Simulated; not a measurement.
The cost of calculations on C4H3FO2

C4H3FO2 (SMILES Oc1ccoc1F) has 10 atoms, and is taken here as neutral and with spin multiplicity 1. A run at the r²SCAN-D4/def2-SVP level (113 basis functions) needed 1.6 s, on 2 threads of an Intel Xeon at 2.7 GHz. Every run below took under ten seconds.

Neighbour distances include: C–F 1.33 Å, C–O 1.34 to 1.35 Å, C–C 1.36 to 1.42 Å, O–H 0.96 Å. Single points, computed with an electronic-structure code. Each run used 2 threads of an Intel Xeon at 2.7 GHz.

Method     Basis                     Energy (hartree)  Wall time  Notes
r²SCAN-D4  def2-SVP (113 functions)  −403.96134        1.6 s      no search from other starts
HF         STO-3G (38 functions)     −397.03744        0.24 s

No cost ratio is given, since the runs differ in settings.

The r²SCAN-D4/def2-SVP run was launched with:
    dft run input.yaml --threads 2 --pin off --max-ram 4350MiB --events-out events.jsonl --progress --plain --runs-dir runs

Each time is the wall time of a single run on a host shared with other jobs, which makes it rough. The times of the program are those of a development build of December 2026. Unless noted, its times include a search for a lower state from other starts. The results hold for the settings shown, and need not be converged.
